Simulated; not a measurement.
How long does CCSD(T) take for BNH4O2?

BNH4O2 has 8 atoms, and is taken here as neutral and with spin multiplicity 1. A run at the CCSD(T)/def2-TZVPP level (180 basis functions) needed 13 s, on 8 threads of an Arm Neoverse V1. Every run below took under a minute.

Neighbour distances: B–O 1.37 to 1.38 Å, B–N 1.41 Å, O–H 0.96 Å, N–H 1.00 Å. The geometry need not be a minimum. Single points, run with an electronic-structure code. Hardware for each run: 8 threads of an Arm Neoverse V1.

Method     Basis                       Energy (hartree)  Correlation energy (hartree)  HOMO–LUMO gap (eV)  Wall time  Notes
LDA        def2-TZVPP (180 functions)  −230.90275        –                             –                   0.40 s
PBE-D4     def2-TZVPP (180 functions)  −232.44989        –                             –                   0.55 s
B97M-V     def2-TZVPP (180 functions)  −232.67000        –                             –                   2.0 s
r²SCAN-D4  def2-TZVPP (180 functions)  −232.59617        –                             –                   1.1 s
B3LYP-D4   def2-TZVPP (180 functions)  −232.73083        –                             –                   0.70 s
PBE0-D4    def2-TZVPP (180 functions)  −232.45961        –                             8.17                0.70 s
ωB97M-V    def2-TZVPP (180 functions)  −232.64032        –                             –                   1.8 s
PBE-QIDH   def2-TZVPP (180 functions)  −232.42802        –                             –                   1.1 s      4 frozen orbitals
MP2        def2-QZVPP (348 functions)  −232.31879        −0.85167                      –                   3.5 s      4 frozen orbitals
RPA@PBE    def2-TZVPP (180 functions)  −232.63729        −1.22209                      –                   1.3 s      4 frozen orbitals
CCSD(T)    def2-TZVPP (180 functions)  −232.28957        −0.83389                      –                   13 s       4 frozen orbitals

With matching settings and hardware, PBE-QIDH/def2-TZVPP took about 0.55 times as long as B97M-V/def2-TZVPP, RPA@PBE/def2-TZVPP about 0.65 times and CCSD(T)/def2-TZVPP about 6.3 times. A ratio under one can come from fewer iterations or a quieter host. No ratio to B97M-V/def2-TZVPP is drawn for B3LYP-D4/def2-TZVPP, PBE0-D4/def2-TZVPP or MP2/def2-QZVPP, because of different settings or a very short run.

Neighbour distances at the start: B–O 1.41 Å, B–N 1.55 Å, O–H 1.01 Å, N–H 1.06 Å. Geometry optimisations, computed with an electronic-structure code.

Method     Basis                    Energy (hartree)  Dipole (D)  Wall time  Hardware
PBE-D4     def2-SVP (76 functions)  −232.16420        1.13        21 s       1 thread, Intel Xeon Platinum 8259CL (Cascade Lake)
r²SCAN-D4  cc-pVDZ (76 functions)   −232.49600        1.11        32 s       1 thread, Arm Neoverse V2
PBE0-D4    def2-SVP (76 functions)  −232.17671        1.23        25 s       1 thread, Arm Neoverse V1

No ratio to PBE-D4/def2-SVP is drawn for r²SCAN-D4/cc-pVDZ or PBE0-D4/def2-SVP, since the runs differ in hardware or settings.

The CCSD(T)/def2-TZVPP run was launched with:
    dft run in.yaml --threads 8 --pin off --events-out ev --progress --plain --max-ram 19148MiB

Each time is the wall time of a single run on a host shared with other jobs, which makes it rough. The program was a development build of December 2026, and later builds may differ in speed. Unless noted, its times include a search for a lower state from other starts. Results belong to these settings; their convergence is not shown here.
